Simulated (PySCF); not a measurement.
C3H6O2 at 9 levels of theory: results, times and hardware

C3H6O2 has 11 atoms, and is taken here as neutral and with spin multiplicity 1. A run at the CCSD(T)/def2-TZVP level (191 basis functions) needed 9.2 min in PySCF, on 2 threads of an Intel Xeon Platinum 8375C (Ice Lake).

Neighbour distances: C–O 1.25 to 1.26 Å, C–C 1.39 Å, C–H 1.08 to 1.11 Å. No bond of normal length joins CHO2, C2H4 and H, which come within 1.27 Å. The geometry comes from a search for a transition state. Single points, run with PySCF 2.14.0. Settings: density fitting. Each one ran with 2 threads of an Intel Xeon Platinum 8375C (Ice Lake).

Method     Basis                       Energy (hartree)  Correlation energy (hartree)  HOMO–LUMO gap (eV)  Dipole (D)  Wall time  Notes
PBE-D4     def2-TZVPP (239 functions)  −268.11538        –                             3.59                1.36        25 s
SVWN5      def2-TZVPP (239 functions)  −266.26342        –                             3.55                1.34        17 s
r²SCAN-D4  def2-TZVPP (239 functions)  −268.27494        –                             4.02                1.46        41 s
B3LYP-D4   def2-TZVPP (239 functions)  −268.43192        –                             5.36                1.55        17 s
PBE0-D4    def2-TZVPP (239 functions)  −268.11311        –                             5.82                1.55        18 s
ωB97M-V    def2-TZVPP (239 functions)  −268.30481        –                             10.15               1.64        99 s
B2PLYP     def2-TZVPP (239 functions)  −268.20668        –                             –                   –           17 s       5 frozen orbitals
MP2        def2-TZVPP (239 functions)  −267.82267        −0.99048                      –                   –           3.9 s      5 frozen orbitals
CCSD(T)    def2-TZVP (191 functions)   −267.87350        −1.04369                      –                   –           9.2 min    5 frozen orbitals

With matching settings and hardware, ωB97M-V/def2-TZVPP took about 4.0 times as long as PBE-D4/def2-TZVPP, B2PLYP/def2-TZVPP about 0.66 times and MP2/def2-TZVPP about 0.16 times. A ratio under one can come from fewer iterations or a quieter host. No ratio to PBE-D4/def2-TZVPP is drawn for CCSD(T)/def2-TZVP, since the runs differ in settings.

The CCSD(T)/def2-TZVP run was launched with:
    python input.py

Times are wall-clock times, each measured once on a shared host, where other jobs can slow it. The results hold for the settings shown, and need not be converged.
